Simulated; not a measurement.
# How long does B3LYP take for CH3NNa?

CH3NNa (SMILES C[N-][Na]) has 6 atoms, and is taken here with a charge of −1 and with spin multiplicity 1. A run at the B3LYP-D4/def2-TZVPPD level (160 basis functions) took 8.5 s, on 2 threads of an Arm Neoverse V1.

Neighbour distances: Na–N 2.14 Å, C–N 1.39 Å, C–H 1.12 Å. Single points, run with an electronic-structure code. Settings: def2-TZVPPD (160 functions). Hardware for each run: 2 threads of an Arm Neoverse V1.

| Method | Energy (hartree) | HOMO–LUMO gap (eV) | Wall time |
| --- | --- | --- | --- |
| PBE-D4 | −256.67482 | – | 10 s |
| r²SCAN-D4 | −256.80991 | – | 16 s |
| B3LYP-D4 | −256.92197 | – | 8.5 s |
| PBE0-D4 | −256.67395 | 1.09 | 3.7 s |
| ωB97M-V | −256.81416 | – | 28 s |

On like hardware and at like settings, r²SCAN-D4 took about 1.6 times as long as PBE-D4, and ωB97M-V about 2.8 times. The highest filled level lies above zero in at least one run, where the extra charge is then held only by the finite basis.

The B3LYP-D4 run was launched with `dft run in.yaml --threads 2 --pin off --events-out ev --progress --plain --max-ram 4352MiB`.

Each time is the wall time of a single run on a shared host, where other jobs can slow it. The program was a development build of December 2026, and later builds may differ in speed. Unless noted, its times include a search for a lower state from other starts. The results hold for the settings shown, and need not be converged.
